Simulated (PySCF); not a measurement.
# C6H11FS at 2 levels of theory: results, times and hardware

C6H11FS (SMILES CC(C)C=CSCF) has 19 atoms, and is taken here as neutral and with spin multiplicity 1. An NMR calculation at the PBE0/pcSseg-1 level (198 basis functions) needed 26 s in PySCF, on 1 thread of an Arm Neoverse V2.

Neighbour distances: C–S 1.77 to 1.82 Å, C–F 1.36 Å, C–C 1.32 to 1.53 Å, C–H 1.08 to 1.10 Å. NMR calculations, computed with PySCF 2.14.0 (with in-house routines). Settings: density fitting. Hardware for each run: 1 thread of an Arm Neoverse V2.
- CAM-B3LYP (pcSseg-0, 98 functions): 11 s; mean C shielding 115.6 ppm, mean H shielding 30.35 ppm, HOMO–LUMO gap 9.26 eV
- PBE0 (pcSseg-1, 198 functions; also field gradients): 26 s; mean C shielding 110.8 ppm, mean H shielding 28.81 ppm, HOMO–LUMO gap 6.53 eV

No ratio is drawn from the two times, since the runs differ in settings.

Times are wall-clock times, each measured once on a shared host, where other jobs can slow it. The results hold for the settings shown, and need not be converged.
